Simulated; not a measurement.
# How long does CCSD(T) take for CH4BeO?

CH4BeO has 7 atoms, and is taken here with a charge of +1 and with spin multiplicity 2. A run at the CCSD(T)/def2-TZVPP level (137 basis functions) finished in 35 s, on 4 threads of an Arm Neoverse N1, building on an earlier run. Every run below took under a minute.

Neighbour distances: Be–O 1.43 Å, Be–C 1.69 Å, O–H 0.96 Å, C–H 1.10 Å. Single points, computed with an electronic-structure code. Settings: unrestricted. Hardware for each run: 4 threads of an Arm Neoverse N1.

| Method | Basis | Energy (hartree) | Correlation energy (hartree) | Wall time | Notes |
| --- | --- | --- | --- | --- | --- |
| PBE-D4 | def2-TZVP (105 functions) | −130.03035 | – | 1.5 s | no search from other starts; started from an earlier run |
| r²SCAN-D4 | def2-TZVP (105 functions) | −130.12505 | – | 2.9 s | no search from other starts; started from an earlier run |
| PBE0-D4 | def2-TZVP (105 functions) | −130.03200 | – | 4.3 s |  |
| CCSD(T) | def2-TZVPP (137 functions) | −129.94516 | −0.49813 | 35 s | 2 frozen orbitals; no search from other starts; started from an earlier run |

No ratio to PBE-D4/def2-TZVP is drawn for r²SCAN-D4/def2-TZVP, PBE0-D4/def2-TZVP or CCSD(T)/def2-TZVPP, because of different settings or a start from an earlier run.

The CCSD(T)/def2-TZVPP run was launched with `dft run in.yaml --threads 4 --pin off --events-out ev --progress --plain --max-ram 3916MiB`.

Times are wall-clock times, each measured once on a host shared with other jobs, which makes it rough. The program was a development build of December 2026, and later builds may differ in speed. Unless noted, its times include a search for a lower state from other starts. The results hold for the settings shown, and need not be converged.
